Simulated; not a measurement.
# How long does CCSD(T) take for C4H7NOSi?

C4H7NOSi (SMILES N#CC1COC1[SiH3]) has 14 atoms, and is taken here as neutral and with spin multiplicity 1. A run at the CCSD(T)/def2-SVP level (137 basis functions) needed 39 s, on 2 threads of an Arm Neoverse V2. Every run below took under a minute.

Neighbour distances include: Si–C 1.91 Å, C–O 1.43 to 1.45 Å, C–N 1.16 Å, C–C 1.46 to 1.56 Å. Single points, run with an electronic-structure code. Hardware for each run: 2 threads of an Arm Neoverse V2.
- MP2 (def2-TZVPP, 326 functions; 11 frozen orbitals): 14 s; energy −575.03605 hartree, correlation energy −1.18859 hartree
- CCSD(T) (def2-SVP, 137 functions; 11 frozen orbitals): 39 s; energy −574.47532 hartree, correlation energy −1.05887 hartree

No ratio is drawn from the two times, since the runs differ in settings.

Another geometry was used too. Neighbour distances include: Si–C 1.91 Å, C–O 1.42 to 1.45 Å, C–N 1.14 Å, C–C 1.43 to 1.55 Å. Single point, computed with an electronic-structure code. Settings: def2-SVP (137 functions); no search from other starts. r²SCAN-D4 took 3.3 s on 2 threads of an Arm Neoverse V2. Result: energy −575.53048 hartree, HOMO–LUMO gap 5.70 eV.

The CCSD(T)/def2-SVP run was launched with `dft run input.yaml --threads 2 --pin off --max-ram 5220MiB --events-out events.jsonl --progress --plain --runs-dir runs`.

Each time is the wall time of a single run on a host shared with other jobs, which makes it rough. The times of the program are those of a development build of December 2026. Unless noted, its times include a search for a lower state from other starts. The results hold for the settings shown, and need not be converged.
